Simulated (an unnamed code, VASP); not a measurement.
# What PBE and PBE0 cost for W18Se35

The system is a supercell of composition W18Se35. A run at the PBE0 level (53 atoms, 1×1×1 k mesh) took 9.2 min in VASP, on one NVIDIA H100 GPU and 4 MPI ranks on an AMD EPYC 7R13 (Zen 3).

Cell: 53 atoms, edges of 9.750, 9.750 and 12.826 Å, angles of 90°, 90° and 120°, 19.92 Å³ per atom. Single points with forces and stress, computed with VASP 6.6.1. Settings: plane waves to 400 eV with PAW (Se, W_sv); a 1×1×1 k mesh; no spin polarisation.

| Method | Gap (eV) | Pressure (GPa) | Largest force (eV/Å) | Wall time | Hardware | Notes |
| --- | --- | --- | --- | --- | --- | --- |
| PBE | 1.00 | 6.6 | 0.054 | 5.4 min | 1 MPI rank, AMD EPYC 7R13 (Zen 3) |  |
| PBE0 | 2.32 | 1.2 | 0.600 | 9.2 min | 1 × NVIDIA H100 + 4 MPI ranks, AMD EPYC 7R13 (Zen 3) | PRECFOCK = Fast |

No cost ratio is given, since the runs differ in hardware and settings. From PBE to PBE0 the gap goes from 1.00 to 2.32 eV. The time of PBE0 includes a first step with PBE, which took 2.2 min.

Cell: 53 atoms, edges of 9.750, 9.750 and 12.826 Å, angles of 90°, 90° and 120°, 19.92 Å³ per atom. Its atoms' positions may differ from those above. Single points with forces, run with the unnamed code. Settings: a 1×1×1 shifted k mesh; no spin polarisation. Each one ran with one NVIDIA H100 GPU and 2 threads of an AMD EPYC 7R13 (Zen 3).

| Method | Basis | Gap (eV) | Largest force (eV/Å) |
| --- | --- | --- | --- |
| PBE | PAW (an earlier set), 550 eV | 1.32 | 0.025 |
| r²SCAN | PAW (an earlier set), 500 eV | 1.45 | 0.387 |

Each step of the PBE0 run was launched with `mpirun -np 4 vasp_gam > vasp.out`.

Times are wall-clock times, each measured once on a host shared with other jobs, which makes it rough. Other jobs may have used the GPU too. Gaps lie between the cell's highest filled and lowest empty level on the k mesh. The 1×1×1 mesh is coarse, and a denser one would cost more. Results belong to these settings; their convergence is not shown here.
